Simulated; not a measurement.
# Timings for CH3AlCl2O: PBE, CCSD(T) and more

CH3AlCl2O has 8 atoms, and is taken here as neutral and with spin multiplicity 1. A run at the CCSD(T)/def2-TZVPP level (230 basis functions) needed 68 s, on 4 threads of a virtual AMD Turin. Every run below took under five minutes.

Neighbour distances: Al–Cl 2.07 to 2.08 Å, Al–O 1.66 Å, C–O 1.40 Å, C–H 1.09 to 1.10 Å. The geometry need not be a minimum. Single points, computed with an electronic-structure code. Hardware for each run: 4 threads of a virtual AMD Turin.

| Method | Basis | Energy (hartree) | Correlation energy (hartree) | HOMO–LUMO gap (eV) | Wall time | Notes |
| --- | --- | --- | --- | --- | --- | --- |
| BLYP-D4 | def2-TZVPP (230 functions) | −1278.21706 | – | – | 1.9 s |  |
| PBE-D4 | def2-TZVPP (230 functions) | −1277.59383 | – | – | 1.6 s |  |
| B97M-V | def2-TZVPP (230 functions) | −1277.92163 | – | – | 6.0 s |  |
| r²SCAN-D4 | def2-TZVPP (230 functions) | −1278.09535 | – | – | 3.0 s |  |
| HF | STO-3G (40 functions) | −1261.39741 | – | – | 0.30 s |  |
| B3LYP-D4 | def2-TZVPP (230 functions) | −1278.30449 | – | – | 2.4 s |  |
| PBE0-D4 | def2-TZVPP (230 functions) | −1277.69799 | – | 7.81 | 2.7 s |  |
| ωB97M-V | def2-TZVPP (230 functions) | −1278.13930 | – | – | 6.0 s |  |
| B2PLYP | def2-TZVPP (230 functions) | −1277.78289 | – | – | 4.4 s | 17 frozen orbitals |
| MP2 | def2-QZVPP (414 functions) | −1276.64691 | −0.92838 | – | 16 s | 17 frozen orbitals |
| RPA@PBE | def2-TZVPP (230 functions) | −1277.00444 | −1.38195 | – | 3.6 s | 17 frozen orbitals |
| CCSD(T) | def2-TZVPP (230 functions) | −1276.61469 | −0.93444 | – | 68 s | 17 frozen orbitals |

With matching settings and hardware, B2PLYP/def2-TZVPP took about 2.8 times as long as PBE-D4/def2-TZVPP, RPA@PBE/def2-TZVPP about 2.3 times and CCSD(T)/def2-TZVPP about 43 times. No ratio to PBE-D4/def2-TZVPP is drawn for MP2/def2-QZVPP, since the runs differ in settings.

The CCSD(T)/def2-TZVPP run was launched with `dft run in.yaml --threads 4 --pin off --events-out ev --progress --plain --max-ram 9574MiB`.

Times are wall-clock times, each measured once on a host shared with other jobs, which makes it rough. The times of the program are those of a development build of December 2026. Unless noted, its times include a search for a lower state from other starts. The results hold for the settings shown, and need not be converged.
